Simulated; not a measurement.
# Timings for CH8NSi2: HF and r²SCAN

CH8NSi2 (SMILES C[SiH2][NH+]=[SiH2]) has 12 atoms, and is taken here with a charge of +1 and with spin multiplicity 1. A run at the r²SCAN-D4/def2-SVP level (104 basis functions) finished in 2.0 s, on 2 threads of an Arm Neoverse V1. Every run below took under ten seconds.

Neighbour distances include: Si–N 1.66 to 1.87 Å, Si–C 1.89 Å, Si–H 1.45 to 1.46 Å, N–H 1.01 Å. Single points, computed with an electronic-structure code. Hardware for each run: 2 threads of an Arm Neoverse V1.

| Method | Basis | Energy (hartree) | Wall time | Notes |
| --- | --- | --- | --- | --- |
| r²SCAN-D4 | def2-SVP (104 functions) | −676.04855 | 2.0 s | no search from other starts |
| HF | STO-3G (36 functions) | −666.89160 | 0.14 s |  |

No cost ratio is given, since the runs differ in settings.

The r²SCAN-D4/def2-SVP run was launched with `dft run input.yaml --threads 2 --pin off --max-ram 4350MiB --events-out events.jsonl --progress --plain --runs-dir runs`.

Each time is the wall time of a single run on a host shared with other jobs, which makes it rough. The program was a development build of December 2026, and later builds may differ in speed. Unless noted, its times include a search for a lower state from other starts. The results hold for the settings shown, and need not be converged.
